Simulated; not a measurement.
# InSi2HCl2: results and run times by method

InSi2HCl2 has 6 atoms, and is taken here as neutral and with spin multiplicity 1. A run at the CCSD(T)/def2-SVP level (103 basis functions) finished in 32 s, on 1 thread of an AMD EPYC (Zen 3). Every run below took under a minute.

Neighbour distances include: In–Cl 3.03 Å, In–Si 2.86 Å, Si–Cl 2.23 to 2.43 Å, Si–Si 2.39 Å. Single points, run with an electronic-structure code. Settings: core potential. Hardware for each run: 1 thread of an AMD EPYC (Zen 3).
- MP2 (def2-TZVPP, 232 functions; 24 frozen orbitals): 37 s; energy −1687.63041 hartree, correlation energy −0.87233 hartree
- CCSD(T) (def2-SVP, 103 functions; 24 frozen orbitals): 32 s; energy −1686.82121 hartree, correlation energy −0.58116 hartree

No cost ratio is given, since the runs differ in settings.

The CCSD(T)/def2-SVP run was launched with `dft run input.yaml --threads 1 --pin off --max-ram 2610MiB --events-out events.jsonl --progress --plain --runs-dir runs`.

Times are wall-clock times, each measured once on a shared host, where other jobs can slow it. The program was a development build of December 2026, and later builds may differ in speed. Unless noted, its times include a search for a lower state from other starts. The results hold for the settings shown, and need not be converged.
